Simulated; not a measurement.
# Timings for NO3: HF and r²SCAN

NO3 (SMILES [O-]n1oo1) has 4 atoms, and is taken here with a charge of −1 and with spin multiplicity 1. A run at the r²SCAN-D4/def2-SVPD level (89 basis functions) took 1.0 s, on 2 threads of an Arm Neoverse V2.

Neighbour distances: O–O 1.42 Å, N–O 1.22 to 1.55 Å. Single points, computed with an electronic-structure code. Each one ran with 2 threads of an Arm Neoverse V2.
- r²SCAN-D4 (def2-SVPD, 89 functions; no search from other starts): 1.0 s; energy −279.90617 hartree
- HF (STO-3G, 20 functions): 0.06 s; energy −274.94232 hartree

No cost ratio is given, since the runs differ in settings.

The r²SCAN-D4/def2-SVPD run was launched with `dft run input.yaml --threads 2 --pin off --max-ram 4350MiB --events-out events.jsonl --progress --plain --runs-dir runs`.

Each time is the wall time of a single run on a shared host, where other jobs can slow it. The program was a development build of December 2026, and later builds may differ in speed. Unless noted, its times include a search for a lower state from other starts. Results belong to these settings; their convergence is not shown here.
